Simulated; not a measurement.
# How long does r²SCAN take for TaH?

The system is a crystal of composition TaH. A run at the r²SCAN level (2 atoms, 18×18×18 k mesh) needed 17 s, on 1 thread of an AMD EPYC 7R43 (Zen 3). Every run below took under a minute.

Cell: 2 atoms, space group I-4m2, edges of 2.998 Å, angles of 110°, 110° and 108.4°, 10.37 Å³ per atom. Single points with forces and stress, computed with an electronic-structure code. Settings: an 18×18×18 k mesh; no spin polarisation. Each run used 1 thread of an AMD EPYC 7R43 (Zen 3).
- PBE (plane waves to 420 eV with PAW; also bands on a path, DOS, Bader charges, populations and fields on a grid): 53 s; no gap, pressure 0.0 GPa
- r²SCAN (plane waves to 500 eV with PAW): 17 s; no gap, pressure −3.2 GPa

No cost ratio is given, since the runs differ in settings.

The r²SCAN run was launched with `dft run input.yaml --threads 1 --pin off --max-ram 2560MiB --backend cpu --events-out ev --progress --plain --runs-dir out`.

Times are wall-clock times, each measured once on a host shared with other jobs, which makes it rough. The program was a development build of December 2026, and later builds may differ in speed. Results belong to these settings; their convergence is not shown here.
